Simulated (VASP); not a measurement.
# Timings for CrTlF4: PBE and r²SCAN

The system is a crystal of composition CrTlF4. A run at the r²SCAN level (6 atoms, 10×10×6 k mesh) took 28 min in VASP, with 1 MPI rank on an Intel Xeon.

Cell: 6 atoms, space group P4/mmm, edges of 3.864, 3.864 and 6.576 Å, angles of 90°, 16.37 Å³ per atom. Single points with forces, stress and populations, computed with VASP 6.6.1. Settings: a 10×10×6 k mesh; spin-polarised. Each run used 1 MPI rank on an Intel Xeon.

| Method | Basis | Gap (eV) | Pressure (GPa) | Largest force (eV/Å) | Net moment (μB) | Wall time | Notes |
| --- | --- | --- | --- | --- | --- | --- | --- |
| PBE | PAW (Cr_pv, F, Tl_d), 600 eV | 0.41 | 0.1 | 0.082 | 3.00 | 9.5 min | also fields on a grid |
| r²SCAN | PAW (Cr_pv, F, Tl_d), 660 eV | 1.54 | −3.1 | 0.073 | 3.00 | 28 min |  |

No cost ratio is given, since the runs differ in settings. The time of r²SCAN includes a first step with PBE, which took 8.9 min.

Each step of the r²SCAN run was launched with `mpirun -np 1 vasp_std > vasp.out`.

Each time is the wall time of a single run on a host shared with other jobs, which makes it rough. Gaps are read on the k mesh, which can miss the band edges. The results hold for the settings shown, and need not be converged.
